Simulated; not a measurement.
# What HF and r²SCAN cost for InGaNHF2

InGaNHF2 has 6 atoms, and is taken here as neutral and with spin multiplicity 1. A run at the r²SCAN-D4/def2-SVP level (105 basis functions) finished in 0.97 s, on 2 threads of an Intel Xeon 6975P-C (Granite Rapids). Every run below took under ten seconds.

Neighbour distances: In–F 2.26 to 2.31 Å, In–N 1.97 Å, Ga–F 2.19 to 2.22 Å, N–H 1.02 Å. Single points, computed with an electronic-structure code. Each run used 2 threads of an Intel Xeon 6975P-C (Granite Rapids).

| Method | Basis | Energy (hartree) | HOMO–LUMO gap (eV) | Wall time | Notes |
| --- | --- | --- | --- | --- | --- |
| r²SCAN-D4 | def2-SVP (105 functions) | −2369.55663 | 2.05 | 0.97 s | no search from other starts; core potential |
| HF | STO-3G (61 functions) | −7834.01072 | – | 4.5 s |  |

No ratio is drawn from the two times, since the runs differ in settings.

The r²SCAN-D4/def2-SVP run was launched with `dft run input.yaml --threads 2 --pin off --max-ram 4350MiB --events-out events.jsonl --progress --plain --runs-dir runs`.

Times are wall-clock times, each measured once on a shared host, where other jobs can slow it. The times of the program are those of a development build of December 2026. Unless noted, its times include a search for a lower state from other starts. Results belong to these settings; their convergence is not shown here.
